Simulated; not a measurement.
# Timings for InSi2H3Cl: HF and r²SCAN

InSi2H3Cl has 7 atoms, and is taken here with a charge of +1 and with spin multiplicity 3, which need not be its ground state. A run at the r²SCAN-D4/def2-SVP level (95 basis functions) finished in 6.0 s, on 1 thread of an Intel Xeon Platinum 8488C (Sapphire Rapids). Every run below took under a minute.

Neighbour distances: In–Cl 2.86 Å, In–Si 2.96 to 2.99 Å, Si–Cl 2.15 Å, Si–H 1.47 to 1.49 Å. Single points, computed with an electronic-structure code. Settings: unrestricted. Each run used 1 thread of an Intel Xeon Platinum 8488C (Sapphire Rapids).
- r²SCAN-D4 (def2-SVP, 95 functions; no search from other starts; core potential): 6.0 s; energy −1230.45516 hartree
- HF (STO-3G, 57 functions): 10 s; energy −6710.16566 hartree

No cost ratio is given, since the runs differ in settings.

The r²SCAN-D4/def2-SVP run was launched with `dft run input.yaml --threads 1 --pin off --max-ram 2610MiB --events-out events.jsonl --progress --plain --runs-dir runs`.

Each time is the wall time of a single run on a host shared with other jobs, which makes it rough. The program was a development build of December 2026, and later builds may differ in speed. Unless noted, its times include a search for a lower state from other starts. Results belong to these settings; their convergence is not shown here.
